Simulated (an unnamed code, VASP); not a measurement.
GaN at 3 levels of theory: results, times and hardware

The system is a periodic cell of composition GaN.

Cell: 36 atoms, space group P6_3mc, edges of 7.497 Å, angles of 78.2°, 11.05 Å³ per atom. Single points with forces and stress, computed with VASP 6.6.1. Settings: plane waves to 520 eV with PAW (Ga_d, N); a 2×2×2 shifted k mesh; no spin polarisation. Each run used one NVIDIA H100 GPU and 1 MPI rank on an Intel Xeon Platinum 8481C (Sapphire Rapids).

Method  Gap (eV)  Pressure (GPa)  Wall time
LDA     3.46      1.1             80 s
PBEsol  3.43      5.5             1.8 min

No ratio is drawn from the two times, because of a GPU on a shared host.

Another cell: 36 atoms, space group P6_3mc, edges of 7.567 Å, angles of 78.2°, 11.37 Å³ per atom. Single point with forces, stress and fields on a grid, run with the unnamed code. Settings: plane waves to 500 eV with PAW; a 2×2×2 shifted k mesh; no spin polarisation; r²SCAN on 8 threads of an Intel Xeon at 2.5 GHz (Skylake/Cascade Lake). Result: gap 3.72 eV, pressure 0.0 GPa.

The r²SCAN run was launched with:
    dft run input.yaml --threads 8 --pin off --max-ram 20480MiB --backend cpu --events-out ev --progress --plain --runs-dir out

Each time is the wall time of a single run on a shared host, where other jobs can slow it. Other jobs may have used the GPU too. Gaps are read on the k mesh, which can miss the band edges. Results belong to these settings; their convergence is not shown here.
